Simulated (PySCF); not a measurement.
Timings for C6H5NS: PBE0 and B3LYP

C6H5NS (SMILES Cc1csc(C#N)c1) has 13 atoms, and is taken here as neutral and with spin multiplicity 1. A TDDFT calculation at the B3LYP/def2-SVPD level (207 basis functions) needed 21 s in PySCF, on 1 thread of an AMD EPYC 9R45 (Zen 5). Every run below took under a minute.

Neighbour distances: C–S 1.69 to 1.74 Å, C–N 1.19 Å, C–C 1.38 to 1.53 Å, C–H 1.09 to 1.16 Å. TDDFT calculation with polarisability, computed with PySCF 2.14.0 (with in-house routines). Settings: def2-SVPD (207 functions); density fitting. B3LYP (5 singlets and 2 triplets) took 21 s on 1 thread of an AMD EPYC 9R45 (Zen 5). Result: lowest singlet excitation 4.66 eV, HOMO–LUMO gap 4.99 eV.

The geometry is the same as above. NMR calculation with field gradients, computed with PySCF 2.14.0 (with in-house routines). Settings: pcSseg-1 (168 functions); density fitting. PBE0 took 16 s on 1 thread of an AMD EPYC 9R45 (Zen 5). Result: mean C shielding 67.9 ppm, mean H shielding 26.25 ppm, HOMO–LUMO gap 5.41 eV.

Each time is the wall time of a single run on a host shared with other jobs, which makes it rough. Results belong to these settings; their convergence is not shown here.
